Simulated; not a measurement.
# What r²SCAN and PBE0 cost for CH2AlF2

CH2AlF2 (SMILES [CH2+][Al]([F])[F]) has 6 atoms, and is taken here with a charge of +1 and with spin multiplicity 3, which need not be its ground state. A run at the PBE0/def2-TZVPD level (178 basis functions) finished in 12 s, on 1 thread of an AMD EPYC (Zen 3). Every run below took under a minute.

Neighbour distances: Al–F 1.62 Å, Al–C 2.05 Å, C–H 1.10 Å. Single point, run with an electronic-structure code. Settings: def2-TZVPD (178 functions); unrestricted. PBE0 took 12 s on 1 thread of an AMD EPYC (Zen 3). Result: energy −480.84604 hartree.

Neighbour distances: Al–F 1.62 Å, Al–C 2.05 Å, C–H 1.10 Å. Single point, run with an electronic-structure code. Settings: def2-SVP (70 functions); unrestricted; no search from other starts. r²SCAN-D4 took 5.7 s on 1 thread of an AMD EPYC (Zen 3). Result: energy −480.68712 hartree.

The PBE0/def2-TZVPD run was launched with `dft run input.yaml --threads 1 --pin off --max-ram 2610MiB --events-out events.jsonl --progress --plain --runs-dir runs`.

Each time is the wall time of a single run on a host shared with other jobs, which makes it rough. The times of the program are those of a development build of December 2026. Unless noted, its times include a search for a lower state from other starts. The results hold for the settings shown, and need not be converged.
